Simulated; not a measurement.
# How long does r²SCAN take for C6H5FN2?

C6H5FN2 (SMILES C=C(F)c1cccnn1) has 14 atoms, and is taken here as neutral and with spin multiplicity 1. A run at the r²SCAN-D4/def2-SVP level (151 basis functions) finished in 2.1 s, on 4 threads of an Arm Neoverse V1. Every run below took under ten seconds.

Neighbour distances include: C–F 1.34 Å, N–N 1.29 Å, C–N 1.32 to 1.33 Å, C–C 1.33 to 1.47 Å. Single points, computed with an electronic-structure code. Hardware for each run: 4 threads of an Arm Neoverse V1.

| Method | Basis | Energy (hartree) | Wall time | Notes |
| --- | --- | --- | --- | --- |
| r²SCAN-D4 | def2-SVP (151 functions) | −440.35540 | 2.1 s | no search from other starts |
| HF | STO-3G (50 functions) | −432.75310 | 0.22 s |  |

No ratio is drawn from the two times, since the runs differ in settings.

The r²SCAN-D4/def2-SVP run was launched with `dft run input.yaml --threads 4 --pin off --max-ram 7830MiB --events-out events.jsonl --progress --plain --runs-dir runs`.

Each time is the wall time of a single run on a host shared with other jobs, which makes it rough. The times of the program are those of a development build of December 2026. Unless noted, its times include a search for a lower state from other starts. The results hold for the settings shown, and need not be converged.
